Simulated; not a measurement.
# C2H6MgSn at 2 levels of theory: results, times and hardware

C2H6MgSn has 10 atoms, and is taken here as neutral and with spin multiplicity 1. A run at the r²SCAN-D4/def2-SVP level (102 basis functions) took 2.0 s, on 2 threads of an Intel Xeon at 2.7 GHz. Every run below took under ten seconds.

Neighbour distances: Mg–Sn 2.52 Å, C–C 1.32 Å, Sn–H 1.79 to 1.83 Å, C–H 1.08 to 1.09 Å. No bond of normal length joins C2H4 and MgSnH2, which come within 2.93 Å. Single points, run with an electronic-structure code. Each run used 2 threads of an Intel Xeon at 2.7 GHz.
- r²SCAN-D4 (def2-SVP, 102 functions; no search from other starts; core potential): 2.0 s; energy −493.98898 hartree
- HF (STO-3G, 52 functions): 0.89 s; energy −6238.53885 hartree

No cost ratio is given, since the runs differ in settings.

The r²SCAN-D4/def2-SVP run was launched with `dft run input.yaml --threads 2 --pin off --max-ram 4350MiB --events-out events.jsonl --progress --plain --runs-dir runs`.

Each time is the wall time of a single run on a shared host, where other jobs can slow it. The times of the program are those of a development build of December 2026. Unless noted, its times include a search for a lower state from other starts. Results belong to these settings; their convergence is not shown here.
